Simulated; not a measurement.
# BSi3 at 11 levels of theory: results, times and hardware

BSi3 has 4 atoms, and is taken here with a charge of −1 and with spin multiplicity 1. A run at the CCSD(T)/def2-TZVPPD level (181 basis functions) finished in 18 s, on 2 threads of an Arm Neoverse V2, building on an earlier run. Every run below took under a minute.

Neighbour distances: Si–Si 2.39 Å, B–Si 1.89 to 2.07 Å. Single points, computed with an electronic-structure code. Settings: no search from other starts. Hardware for each run: 2 threads of an Arm Neoverse V2.

| Method | Basis | Energy (hartree) | Correlation energy (hartree) | HOMO–LUMO gap (eV) | Wall time | Notes |
| --- | --- | --- | --- | --- | --- | --- |
| PBE-D4 | def2-TZVPD (166 functions) | −892.86482 | – | 1.20 | 1.9 s | started from an earlier run |
| revPBE-D4 | def2-TZVPD (166 functions) | −893.16957 | – | 1.21 | 1.8 s | started from an earlier run |
| r²SCAN-D4 | def2-TZVPD (166 functions) | −893.22998 | – | 1.37 | 4.2 s | started from an earlier run; also forces |
| HF | 6-31G (48 functions) | −891.26590 | – | 7.08 | 0.20 s |  |
| BHLYP-D4 | def2-TZVPD (166 functions) | −893.30666 | – | 4.25 | 3.1 s | started from an earlier run |
| PBE0-D4 | def2-TZVPD (166 functions) | −892.93572 | – | 2.72 | 2.6 s | started from an earlier run |
| ωB97X-V | def2-TZVPD (166 functions) | −893.15816 | – | 6.52 | 7.5 s | started from an earlier run |
| PBE-QIDH | def2-TZVPD (166 functions) | −892.65490 | – | – | 4.6 s | 16 frozen orbitals; started from an earlier run |
| MP2 | def2-TZVPD (166 functions) | −891.85660 | −0.42714 | – | 1.9 s | 16 frozen orbitals; started from an earlier run |
| RPA@PBE | def2-TZVPD (166 functions) | −892.11189 | −0.72328 | – | 3.5 s | 16 frozen orbitals; started from an earlier run |
| CCSD(T) | def2-TZVPPD (181 functions) | −891.91690 | −0.48733 | – | 18 s | 16 frozen orbitals; started from an earlier run |

No ratio to PBE-D4/def2-TZVPD is drawn for the higher levels, because of different settings or a start from an earlier run.

The CCSD(T)/def2-TZVPPD run was launched with `dft run in.yaml --threads 2 --pin off --events-out ev --progress --plain --max-ram 4352MiB`.

Times are wall-clock times, each measured once on a host shared with other jobs, which makes it rough. The times of the program are those of a development build of December 2026. Results belong to these settings; their convergence is not shown here.
